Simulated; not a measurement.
# Timings for C4H12F2N2Ti: PBE, B2PLYP and more

C4H12F2N2Ti has 21 atoms, and is taken here with a charge of +1 and with spin multiplicity 2. A run at the B2PLYP/def2-TZVP level (365 basis functions) finished in 48 s, on 4 threads of an Intel Xeon 6975P-C (Granite Rapids), building on an earlier run. Every run below took under a minute.

Neighbour distances include: Ti–F 1.78 Å, Ti–N 1.88 Å, Ti–C 2.79 to 2.92 Å, C–N 1.44 to 1.45 Å. Single points, run with an electronic-structure code. Settings: def2-TZVP (365 functions); unrestricted; no search from other starts. Hardware for each run: 4 threads of an Intel Xeon 6975P-C (Granite Rapids).

| Method | Energy (hartree) | Wall time | Notes |
| --- | --- | --- | --- |
| PBE-D4 | −1317.67331 | 15 s | started from an earlier run |
| PBE0-D4 | −1317.68643 | 39 s |  |
| B2PLYP | −1317.86431 | 48 s | 13 frozen orbitals; started from an earlier run |

No ratio to PBE-D4 is drawn for PBE0-D4 or B2PLYP, because of different settings or a start from an earlier run.

The B2PLYP run was launched with `dft run in.yaml --threads 4 --pin off --events-out ev --progress --plain --max-ram 6963MiB`.

Each time is the wall time of a single run on a shared host, where other jobs can slow it. The program was a development build of December 2026, and later builds may differ in speed. The results hold for the settings shown, and need not be converged.
